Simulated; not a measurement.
# Timings for In4AsN3: PBE, HSE06 and more

The system is a crystal of composition In4AsN3. A run at the HSE06 level (8 atoms, 4×4×4 k mesh) needed 2.7 min, on one NVIDIA H100 GPU and 2 threads of an AMD EPYC 7R13 (Zen 3).

Cell: 8 atoms, space group R3m, edges of 12.656 Å, angles of 16.7°, 18.27 Å³ per atom. Single points with forces, stress and bands on a path, run with an electronic-structure code. Settings: no spin polarisation.
- PBE (plane waves to 420 eV with PAW; 8×8×8 mesh): 27 s on 2 threads of an AMD EPYC 7R13 (Zen 3); no gap, pressure 3.2 GPa, largest force 0.186 eV/Å
- r²SCAN (plane waves to 500 eV with PAW; 8×8×8 mesh): 34 s on 2 threads of an AMD EPYC 7R13 (Zen 3); no gap, pressure 0.0 GPa, largest force 0.001 eV/Å
- HSE06 (plane waves to 420 eV with PAW; 4×4×4 mesh; also fields on a grid): 2.7 min on one NVIDIA H100 GPU and 2 threads of an AMD EPYC 7R13 (Zen 3); no gap, pressure −0.7 GPa, largest force 0.105 eV/Å

No ratio to PBE is drawn for r²SCAN or HSE06, since the runs differ in hardware or settings.

Starting cell: 8 atoms, space group R3m, edges of 12.806 Å, angles of 16.7°, 18.86 Å³ per atom. Relaxation of cell and atoms, computed with an electronic-structure code. Settings: plane waves to 500 eV with PAW; an 8×8×8 k mesh; no spin polarisation. r²SCAN took 2.4 min on 2 threads of an AMD EPYC 7R13 (Zen 3). Result: relaxed volume 18.27 Å³/atom, no gap.

The r²SCAN (relaxation) run was launched with `dft run input.yaml --threads 2 --pin off --max-ram 20275MiB --backend cpu --events-out ev --progress --plain --runs-dir out`.

Each time is the wall time of a single run on a shared host, where other jobs can slow it. Other jobs may have used the GPU too. The times of the program are those of a development build of December 2026. The 4×4×4 mesh is coarse, and a denser one would cost more. Results belong to these settings; their convergence is not shown here.
